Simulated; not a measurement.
# The cost of calculations on C4H6CrS4

C4H6CrS4 has 15 atoms, and is taken here with a charge of +1 and with spin multiplicity 2. A run at the r²SCAN-D4/def2-SVP level (189 basis functions) took 11 s, on 8 threads of an Arm Neoverse V2. Every run below took under a minute.

Neighbour distances include: Cr–S 2.05 to 2.25 Å, Cr–C 2.66 Å, C–S 1.72 to 1.73 Å, C–C 1.39 to 1.49 Å. Single points, run with an electronic-structure code. Settings: unrestricted. Hardware for each run: 8 threads of an Arm Neoverse V2.

| Method | Basis | Energy (hartree) | Wall time | Notes |
| --- | --- | --- | --- | --- |
| r²SCAN-D4 | def2-SVP (189 functions) | −2792.12732 | 11 s | no search from other starts |
| HF | STO-3G (80 functions) | −2758.16485 | 26 s |  |

No cost ratio is given, since the runs differ in settings. ⟨S²⟩ of the unrestricted determinant reaches 3.75, against 0.75 for a pure spin state.

The r²SCAN-D4/def2-SVP run was launched with `dft run input.yaml --threads 8 --pin off --max-ram 27840MiB --events-out events.jsonl --progress --plain --runs-dir runs`.

Each time is the wall time of a single run on a host shared with other jobs, which makes it rough. The times of the program are those of a development build of December 2026. Unless noted, its times include a search for a lower state from other starts. Results belong to these settings; their convergence is not shown here.
